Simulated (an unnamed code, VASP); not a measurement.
# Timings for Ga4AsN3: PBE, HSE06 and more

The system is a crystal of composition Ga4AsN3. A run at the HSE06 level (8 atoms, 4×4×2 k mesh) took 66 s in the unnamed code, on 4 threads of an Arm Neoverse V2.

Cell: 8 atoms, space group P-4m2, edges of 3.404, 3.404 and 9.464 Å, angles of 90°, 13.71 Å³ per atom. Single points with forces, stress and bands on a path, computed with the unnamed code. Settings: no spin polarisation. Each run used 4 threads of an Arm Neoverse V2.
- PBE (plane waves to 420 eV with PAW; 8×8×4 mesh; also fields on a grid): 13 s; no gap, pressure 5.0 GPa, largest force 0.313 eV/Å
- r²SCAN (plane waves to 500 eV with PAW; 8×8×4 mesh): 18 s; no gap, pressure 0.0 GPa, largest force 0.071 eV/Å
- HSE06 (plane waves to 420 eV with PAW; 4×4×2 mesh; also fields on a grid): 66 s; no gap, pressure 0.4 GPa, largest force 0.211 eV/Å

No ratio to PBE is drawn for r²SCAN or HSE06, since the runs differ in settings.

Starting cell: 8 atoms, space group P-4m2, edges of 3.421, 3.421 and 9.723 Å, angles of 90°, 14.23 Å³ per atom. Relaxation of cell and atoms, run with VASP 6.6.1. Settings: plane waves to 660 eV with PAW (As, Ga_d, N); a 6×6×4 k mesh; no spin polarisation; r²SCAN. Result: relaxed volume 13.76 Å³/atom, no gap.

The HSE06 run was launched with `dft run input.yaml --threads 4 --pin off --max-ram 6451MiB --backend cpu --events-out ev --progress --plain --runs-dir out`.

Times are wall-clock times, each measured once on a shared host, where other jobs can slow it. The times of the unnamed code are those of a development build of December 2026. The 4×4×2 mesh is coarse, and a denser one would cost more. Results belong to these settings; their convergence is not shown here.
